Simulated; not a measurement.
# The cost of calculations on TiSn32O64

The system is a supercell of composition TiSn32O64 with a charge of +3 per cell. A run at the r²SCAN level (97 atoms, 1×1×1 k mesh) needed 7.1 s, on one NVIDIA H100 GPU and 4 threads of an AMD EPYC 7R13 (Zen 3).

Cell: 97 atoms, edges of 11.626, 11.626 and 13.654 Å, angles of 54°, 54° and 71.9°, 12.45 Å³ per atom. Single points with forces, run with an electronic-structure code. Settings: a 1×1×1 k mesh; spin-polarised; total moment held. Hardware for each run: one NVIDIA H100 GPU and 4 threads of an AMD EPYC 7R13 (Zen 3).

| Method | Basis | Gap (eV) | Largest force (eV/Å) | Net moment (μB) | Wall time | Notes |
| --- | --- | --- | --- | --- | --- | --- |
| PBE | PAW (an earlier set), 420 eV | 0.03 | 0.026 | 1.00 | 7.2 s | started from an earlier run |
| r²SCAN | PAW (an earlier set), 500 eV | 0.05 | 0.227 | 1.00 | 7.1 s |  |

No ratio is drawn from the two times, since the runs differ in settings.

Times are wall-clock times, each measured once on a shared host, where other jobs can slow it. Other jobs may have used the GPU too. The times of the program are those of a development build of December 2026. With spin, its times can include a search for a lower state. Gaps lie between the cell's highest filled and lowest empty level on the k mesh. Some runs may not have reached the lowest state. Results belong to these settings; their convergence is not shown here.
